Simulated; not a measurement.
# GeI2: results and run times by method

The system is a periodic cell of composition GeI2. A run at the HSE06 level (6 atoms, 6×6×2 k mesh) took 15 min, on 4 threads of an Arm Neoverse V2.

Cell: 6 atoms, edges of 4.210, 4.210 and 13.958 Å, angles of 98.5°, 98.5° and 60°, 35.20 Å³ per atom. Single points, run with an electronic-structure code. Settings: no spin polarisation. Each one ran with 4 threads of an Arm Neoverse V2.

| Method | Basis | k mesh | Gap (eV) | Pressure (GPa) | Largest force (eV/Å) | Wall time | Notes |
| --- | --- | --- | --- | --- | --- | --- | --- |
| PBE-D3(BJ) | PAW, 420 eV | 8×8×2 | 1.94 | – | – | 10 s | started from an earlier run; also analysis of states |
| r²SCAN | PAW, 500 eV | 8×8×2 | 2.22 | – | – | 21 s | started from an earlier run; also analysis of states |
| HSE06 | PAW, 420 eV | 6×6×2 | 2.59 | 0.8 | 0.122 | 15 min | also forces, stress, bands on a path, DOS and populations |

No ratio to PBE-D3(BJ) is drawn for r²SCAN or HSE06, since the runs differ in settings.

The HSE06 run was launched with `dft run input.yaml --threads 4 --pin off --max-ram 8192MiB --backend cpu --events-out ev --progress --plain --runs-dir out`.

Times are wall-clock times, each measured once on a host shared with other jobs, which makes it rough. The times of the program are those of a development build of December 2026. Gaps are read on the k mesh, which can miss the band edges. Results belong to these settings; their convergence is not shown here.
